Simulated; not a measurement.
BH3SOF2: results and run times by method

BH3SOF2 has 8 atoms, and is taken here as neutral and with spin multiplicity 1. A run at the CCSD(T)/def2-TZVPP level (208 basis functions) took 69 s, on 4 threads of an Arm Neoverse V1. Every run below took under five minutes.

Neighbour distances: B–F 1.32 to 1.33 Å, B–O 1.35 Å, S–H 1.34 Å, O–H 0.96 Å. No bond of normal length joins BHOF2 and H2S, which come within 3.09 Å. The geometry need not be a minimum. Single points, computed with an electronic-structure code. Each run used 4 threads of an Arm Neoverse V1.

Method     Basis                       Energy (hartree)  Correlation energy (hartree)  HOMO–LUMO gap (eV)  Wall time  Notes
LDA        def2-TZVPP (208 functions)  −696.61465        –                             –                   0.80 s
PBE-D4     def2-TZVPP (208 functions)  −699.60443        –                             –                   1.2 s
B97M-V     def2-TZVPP (208 functions)  −699.90134        –                             –                   5.0 s
r²SCAN-D4  def2-TZVPP (208 functions)  −699.92559        –                             –                   2.6 s
HF         STO-3G (32 functions)       −689.35127        –                             –                   0.10 s
B3LYP-D4   def2-TZVPP (208 functions)  −700.12016        –                             –                   1.7 s
PBE0-D4    def2-TZVPP (208 functions)  −699.64332        –                             8.19                1.6 s
ωB97M-V    def2-TZVPP (208 functions)  −699.98272        –                             –                   5.0 s
PBE-QIDH   def2-TZVPP (208 functions)  −699.52204        –                             –                   3.3 s      9 frozen orbitals
MP2        def2-QZVPP (388 functions)  −699.18152        −1.11282                      –                   10 s       9 frozen orbitals
RPA@PBE    def2-TZVPP (208 functions)  −699.57106        −1.58655                      –                   3.0 s      9 frozen orbitals
CCSD(T)    def2-TZVPP (208 functions)  −699.12727        −1.08353                      –                   69 s       9 frozen orbitals

With matching settings and hardware, PBE-QIDH/def2-TZVPP took about 2.6 times as long as PBE-D4/def2-TZVPP, RPA@PBE/def2-TZVPP about 2.4 times and CCSD(T)/def2-TZVPP about 55 times. No ratio to PBE-D4/def2-TZVPP is drawn for MP2/def2-QZVPP, since the runs differ in settings.

The CCSD(T)/def2-TZVPP run was launched with:
    dft run in.yaml --threads 4 --pin off --events-out ev --progress --plain --max-ram 9574MiB

Each time is the wall time of a single run on a shared host, where other jobs can slow it. The program was a development build of December 2026, and later builds may differ in speed. Unless noted, its times include a search for a lower state from other starts. The results hold for the settings shown, and need not be converged.
